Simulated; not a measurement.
C5H4OS2 at 3 levels of theory: results, times and hardware

C5H4OS2 (SMILES Oc1ccsc(=S)c1) has 12 atoms, and is taken here as neutral and with spin multiplicity 1. A run at the CCSD(T)/def2-SVP level (140 basis functions) took 51 s, on 2 threads of an Arm Neoverse V2. Every run below took under a minute.

Neighbour distances include: C–S 1.65 to 1.77 Å, C–O 1.34 Å, C–C 1.36 to 1.44 Å, O–H 0.96 Å. Single points, computed with an electronic-structure code. Each run used 2 threads of an Arm Neoverse V2.

Method   Basis                       Energy (hartree)  Correlation energy (hartree)  Wall time  Notes
MP2      def2-TZVPP (326 functions)  −1063.04150       −1.36124                      20 s       16 frozen orbitals
CCSD(T)  def2-SVP (140 functions)    −1062.27549       −1.18171                      51 s       16 frozen orbitals

No ratio is drawn from the two times, since the runs differ in settings.

Another geometry was used too. Neighbour distances include: C–S 1.64 to 1.78 Å, C–O 1.35 Å, C–C 1.35 to 1.43 Å, O–H 0.97 Å. Single point, run with an electronic-structure code. Settings: def2-SVP (140 functions); no search from other starts. r²SCAN-D4 took 3.9 s on 2 threads of an Arm Neoverse V2. Result: energy −1063.88230 hartree, HOMO–LUMO gap 2.17 eV.

The CCSD(T)/def2-SVP run was launched with:
    dft run input.yaml --threads 2 --pin off --max-ram 5220MiB --events-out events.jsonl --progress --plain --runs-dir runs

Times are wall-clock times, each measured once on a host shared with other jobs, which makes it rough. The program was a development build of December 2026, and later builds may differ in speed. Unless noted, its times include a search for a lower state from other starts. The results hold for the settings shown, and need not be converged.
